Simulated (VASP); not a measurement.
# How long does HSE06 take for CmOF?

The system is a crystal of composition CmOF. A run at the HSE06 level (3 atoms, 6×6×6 k mesh) took 89 min in VASP, with 4 MPI ranks on an Intel Xeon Platinum 8375C (Ice Lake).

Cell: 3 atoms, space group F-43m, edges of 3.969 Å, angles of 60°, 14.74 Å³ per atom. Single points with populations, run with VASP 6.6.1. Settings: a 6×6×6 k mesh; spin-polarised.

| Method | Basis | Gap (eV) | Pressure (GPa) | Net moment (μB) | Wall time | Hardware | Notes |
| --- | --- | --- | --- | --- | --- | --- | --- |
| PBE+U | PAW (Cm, F, O), 600 eV | 3.66 | 3.0 | 7.00 | 46 s | 1 MPI rank, Intel Xeon Platinum 8559C (Emerald Rapids) | U = 4 eV on Cm |
| HSE06 | PAW (Cm, F, O), 520 eV | 4.65 | −0.4 | 7.00 | 89 min | 4 MPI ranks, Intel Xeon Platinum 8375C (Ice Lake) |  |

No cost ratio is given, since the runs differ in hardware and settings. The time of HSE06 includes a first step with PBE, which took 23 s.

Each step of the HSE06 run was launched with `mpirun -np 4 vasp_std > vasp.out`.

Times are wall-clock times, each measured once on a host shared with other jobs, which makes it rough. Gaps are read on the k mesh, which can miss the band edges. Some runs may not have reached the lowest state. The results hold for the settings shown, and need not be converged.
